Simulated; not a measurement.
# Timings for C4H6BNOS: r²SCAN, CCSD(T) and more

C4H6BNOS (SMILES Bc1ncc(OC)s1) has 14 atoms, and is taken here as neutral and with spin multiplicity 1. A run at the CCSD(T)/def2-SVP level (146 basis functions) finished in 71 s, on 2 threads of an Arm Neoverse V2.

Neighbour distances include: C–S 1.73 to 1.79 Å, C–O 1.33 to 1.42 Å, C–N 1.32 to 1.34 Å, C–C 1.40 Å. Single points, computed with an electronic-structure code. Each one ran with 2 threads of an Arm Neoverse V2.
- MP2 (def2-TZVPP, 343 functions; 12 frozen orbitals): 21 s; energy −707.91947 hartree, correlation energy −1.35335 hartree
- CCSD(T) (def2-SVP, 146 functions; 12 frozen orbitals): 71 s; energy −707.25880 hartree, correlation energy −1.18622 hartree

No cost ratio is given, since the runs differ in settings.

Another geometry was used too. Neighbour distances include: C–S 1.72 to 1.80 Å, C–O 1.33 to 1.41 Å, C–N 1.30 to 1.33 Å, C–C 1.38 Å. Single point, computed with an electronic-structure code. Settings: def2-SVP (146 functions); no search from other starts. r²SCAN-D4 took 3.6 s on 2 threads of an Arm Neoverse V2. Result: energy −708.45625 hartree, HOMO–LUMO gap 3.35 eV.

The CCSD(T)/def2-SVP run was launched with `dft run input.yaml --threads 2 --pin off --max-ram 5220MiB --events-out events.jsonl --progress --plain --runs-dir runs`.

Each time is the wall time of a single run on a host shared with other jobs, which makes it rough. The times of the program are those of a development build of December 2026. Unless noted, its times include a search for a lower state from other starts. Results belong to these settings; their convergence is not shown here.
